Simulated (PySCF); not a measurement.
# What OPBE and ωB97X cost for C5H8NSi

C5H8NSi (SMILES [SiH3][n+]1ccccc1) has 15 atoms, and is taken here with a charge of +1 and with spin multiplicity 1. A run at the ωB97X-D3(BJ)/ma-def2-TZVP level (299 basis functions) finished in 25 s in PySCF, on 1 thread of an Arm Neoverse V1.

Neighbour distances include: Si–N 1.87 Å, C–N 1.35 Å, C–C 1.38 to 1.40 Å, Si–H 1.48 Å. Single points, run with PySCF 2.14.0 (with in-house routines). Settings: ma-def2-TZVP (299 functions); density fitting. Each run used 1 thread of an Arm Neoverse V1.
- OPBE: 49 s; energy −539.30298 hartree, HOMO–LUMO gap 4.47 eV
- ωB97X-D3(BJ): 25 s; energy −539.59901 hartree, HOMO–LUMO gap 10.57 eV

At the same numerical settings on the same kind of machine, ωB97X-D3(BJ) took about 0.50 times as long as OPBE. A ratio under one can come from fewer iterations or a quieter host.

Times are wall-clock times, each measured once on a host shared with other jobs, which makes it rough. The results hold for the settings shown, and need not be converged.
